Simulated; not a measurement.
# Timings for CH3ClOSi: revPBE, B3LYP and more

CH3ClOSi has 7 atoms, and is taken here with a charge of −1 and with spin multiplicity 2. A run at the B3LYP-D3(BJ)/6-31++G** level (98 basis functions) took 15 s, on 2 threads of an Arm Neoverse V1. Every run below took under a minute.

Neighbour distances include: Si–Cl 2.03 Å, Si–O 1.64 Å, Si–C 1.79 Å, C–O 1.49 Å. Single points, computed with an electronic-structure code. Each one ran with 2 threads of an Arm Neoverse V1.
- revPBE (def2-SVP, 79 functions; restricted open-shell): 3.4 s; energy −864.26512 hartree
- B3LYP-D3(BJ) (6-31++G**, 98 functions; unrestricted; scalar-relativistic): 15 s; energy −866.69603 hartree
- r²SCANh (6-31G*, 70 functions; unrestricted): 7.0 s; energy −864.62350 hartree

No ratio to revPBE/def2-SVP is drawn for B3LYP-D3(BJ)/6-31++G** or r²SCANh/6-31G*, since the runs differ in settings.

The B3LYP-D3(BJ)/6-31++G** run was launched with `dft run in.yaml --threads 2 --pin off --events-out ev --progress --plain --max-ram 4352MiB`.

Each time is the wall time of a single run on a host shared with other jobs, which makes it rough. The times of the program are those of a development build of December 2026. Unless noted, its times include a search for a lower state from other starts. The results hold for the settings shown, and need not be converged.
